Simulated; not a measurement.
# In3GaP4: results and run times by method

The system is a crystal of composition In3GaP4. A run at the HSE06 level (8 atoms, 4×2×4 k mesh) needed 2.7 min, on 4 threads of an Arm Neoverse V1.

Cell: 8 atoms, space group Pmm2, edges of 4.089, 8.195 and 5.799 Å, angles of 90°, 24.29 Å³ per atom. Single points with forces, stress and bands on a path, computed with an electronic-structure code. Settings: no spin polarisation. Each one ran with 4 threads of an Arm Neoverse V1.

| Method | Basis | k mesh | Gap (eV) | Pressure (GPa) | Largest force (eV/Å) | Wall time |
| --- | --- | --- | --- | --- | --- | --- |
| PBE | PAW, 420 eV | 6×4×4 | 0.74 | 1.8 | 0.032 | 25 s |
| r²SCAN | PAW, 500 eV | 6×4×4 | 1.18 | 0.0 | 0.002 | 20 s |
| HSE06 | PAW, 420 eV | 4×2×4 | 1.56 | 0.0 | 0.074 | 2.7 min |
| PBE0 | PAW, 420 eV | 4×2×4 | 2.19 | −0.2 | 0.075 | 2.7 min |

No ratio to PBE is drawn for r²SCAN, HSE06 or PBE0, since the runs differ in settings.

Starting cell: 8 atoms, space group Pmm2, edges of 4.128, 8.268 and 5.848 Å, angles of 90°, 24.95 Å³ per atom. Relaxation of cell and atoms, computed with an electronic-structure code. Settings: plane waves to 500 eV with PAW; a 6×4×4 k mesh; no spin polarisation. r²SCAN took 67 s on 4 threads of an Arm Neoverse V1. Result: relaxed volume 24.29 Å³/atom, gap 1.18 eV.

The HSE06 run was launched with `dft run input.yaml --threads 4 --pin off --max-ram 6451MiB --backend cpu --events-out ev --progress --plain --runs-dir out`.

Times are wall-clock times, each measured once on a shared host, where other jobs can slow it. The program was a development build of December 2026, and later builds may differ in speed. Gaps are read on the k mesh, which can miss the band edges. Results belong to these settings; their convergence is not shown here.
